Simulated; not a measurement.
# C2LiNaO at 2 levels of theory: results, times and hardware

C2LiNaO has 5 atoms, and is taken here as neutral and with spin multiplicity 1. A run at the r²SCAN-D4/def2-SVP level (66 basis functions) finished in 2.2 s, on 1 thread of an Arm Neoverse V1. Every run below took under ten seconds.

Neighbour distances include: Na–O 1.91 Å, Na–C 2.20 to 2.93 Å, C–O 1.25 Å, C–C 1.24 Å. Single points, computed with an electronic-structure code. Each one ran with 1 thread of an Arm Neoverse V1.

| Method | Basis | Energy (hartree) | Wall time | Notes |
| --- | --- | --- | --- | --- |
| r²SCAN-D4 | def2-SVP (66 functions) | −320.90766 | 2.2 s | no search from other starts |
| HF | STO-3G (29 functions) | −315.76786 | 0.16 s |  |

No cost ratio is given, since the runs differ in settings.

The r²SCAN-D4/def2-SVP run was launched with `dft run input.yaml --threads 1 --pin off --max-ram 2610MiB --events-out events.jsonl --progress --plain --runs-dir runs`.

Each time is the wall time of a single run on a shared host, where other jobs can slow it. The times of the program are those of a development build of December 2026. Unless noted, its times include a search for a lower state from other starts. Results belong to these settings; their convergence is not shown here.
